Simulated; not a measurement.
# C3H5NS: results and run times by method

C3H5NS (SMILES NC1=CSC1) has 10 atoms, and is taken here as neutral and with spin multiplicity 1. A run at the CCSD(T)/def2-TZVPP level (236 basis functions) needed 27 s, on 4 threads of an AMD EPYC 9R45 (Zen 5). Every run below took under a minute.

Neighbour distances include: C–S 1.78 to 1.84 Å, C–N 1.38 Å, C–C 1.34 to 1.50 Å, N–H 1.01 Å. Single points, run with an electronic-structure code. Each run used 4 threads of an AMD EPYC 9R45 (Zen 5).

| Method | Basis | Energy (hartree) | Correlation energy (hartree) | HOMO–LUMO gap (eV) | Dipole (D) | Wall time | Notes |
| --- | --- | --- | --- | --- | --- | --- | --- |
| PBE-D4 | def2-TZVPP (236 functions) | −569.92536 | – | 3.43 | 2.94 | 0.85 s | also forces |
| r²SCAN-D4 | def2-TZVPP (236 functions) | −570.17603 | – | 3.85 | 3.05 | 1.4 s | also forces |
| B3LYP-D4 | def2-TZVPP (236 functions) | −570.33470 | – | 5.07 | 2.92 | 1.4 s | also forces |
| PBE0-D4 | def2-TZVPP (236 functions) | −569.96917 | – | 5.54 | – | 0.95 s |  |
| ωB97X-V | def2-TZVPP (236 functions) | −570.19042 | – | 9.93 | – | 2.1 s |  |
| B2PLYP | def2-TZVPP (236 functions) | −570.02498 | – | – | – | 1.7 s | 9 frozen orbitals |
| MP2 | def2-QZVPP (448 functions) | −569.46575 | −0.92918 | – | – | 6.5 s | 9 frozen orbitals |
| CCSD(T) | def2-TZVPP (236 functions) | −569.46314 | −0.94570 | – | – | 27 s | 9 frozen orbitals |

With matching settings and hardware, B2PLYP/def2-TZVPP took about 0.79 times as long as ωB97X-V/def2-TZVPP, and CCSD(T)/def2-TZVPP about 12 times. A ratio under one can come from fewer iterations or a quieter host. No ratio to ωB97X-V/def2-TZVPP is drawn for MP2/def2-QZVPP, since the runs differ in settings.

The CCSD(T)/def2-TZVPP run was launched with `dft run in.yaml --threads 4 --pin off --events-out ev --progress --plain --max-ram 10444MiB`.

Each time is the wall time of a single run on a host shared with other jobs, which makes it rough. The program was a development build of December 2026, and later builds may differ in speed. Unless noted, its times include a search for a lower state from other starts. Results belong to these settings; their convergence is not shown here.
